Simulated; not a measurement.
# Timings for Li4O2: PBE, CCSD(T) and more

Li4O2 has 6 atoms, and is taken here with a charge of +1 and with spin multiplicity 2. A run at the CCSD(T)/def2-TZVPP level (138 basis functions) needed 49 s, on 4 threads of an Arm Neoverse V1, building on an earlier run.

Neighbour distances: Li–O 1.62 to 1.78 Å, Li–Li 2.05 Å. Single points, run with an electronic-structure code. Settings: unrestricted. Each one ran with 4 threads of an Arm Neoverse V1.

| Method | Basis | Energy (hartree) | Correlation energy (hartree) | Wall time | Notes |
| --- | --- | --- | --- | --- | --- |
| PBE-D4 | def2-TZVP (118 functions) | −180.30852 | – | 1.3 s | no search from other starts; started from an earlier run |
| r²SCAN-D4 | def2-TZVP (118 functions) | −180.46052 | – | 2.7 s | no search from other starts; started from an earlier run |
| PBE0-D4 | def2-TZVP (118 functions) | −180.30480 | – | 3.0 s |  |
| CCSD(T) | def2-TZVPP (138 functions) | −180.21044 | −0.64983 | 49 s | 2 frozen orbitals; no search from other starts; started from an earlier run |

No ratio to PBE-D4/def2-TZVP is drawn for r²SCAN-D4/def2-TZVP, PBE0-D4/def2-TZVP or CCSD(T)/def2-TZVPP, because of different settings or a start from an earlier run. The T1 diagnostic reaches 0.050, so coupled cluster is less dependable here than usual.

The CCSD(T)/def2-TZVPP run was launched with `dft run in.yaml --threads 4 --pin off --events-out ev --progress --plain --max-ram 3916MiB`.

Times are wall-clock times, each measured once on a host shared with other jobs, which makes it rough. The program was a development build of December 2026, and later builds may differ in speed. Unless noted, its times include a search for a lower state from other starts. The results hold for the settings shown, and need not be converged.
